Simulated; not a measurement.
# CH5AlBeSn at 2 levels of theory: results, times and hardware

CH5AlBeSn has 9 atoms, and is taken here as neutral and with spin multiplicity 1. A run at the r²SCAN-D4/def2-SVP level (92 basis functions) needed 5.4 s, on 1 thread of an Intel Xeon at 2.5 GHz (Skylake/Cascade Lake). Every run below took under ten seconds.

Neighbour distances include: Sn–C 2.03 Å, Be–Sn 2.64 Å, Al–C 1.94 Å, Be–Al 2.51 Å. Single points, computed with an electronic-structure code. Each run used 1 thread of an Intel Xeon at 2.5 GHz (Skylake/Cascade Lake).
- r²SCAN-D4 (def2-SVP, 92 functions; no search from other starts; core potential): 5.4 s; energy −512.38199 hartree
- HF (STO-3G, 51 functions): 2.6 s; energy −6256.91773 hartree

No ratio is drawn from the two times, since the runs differ in settings.

The r²SCAN-D4/def2-SVP run was launched with `dft run input.yaml --threads 1 --pin off --max-ram 2610MiB --events-out events.jsonl --progress --plain --runs-dir runs`.

Times are wall-clock times, each measured once on a host shared with other jobs, which makes it rough. The times of the program are those of a development build of December 2026. Unless noted, its times include a search for a lower state from other starts. Results belong to these settings; their convergence is not shown here.
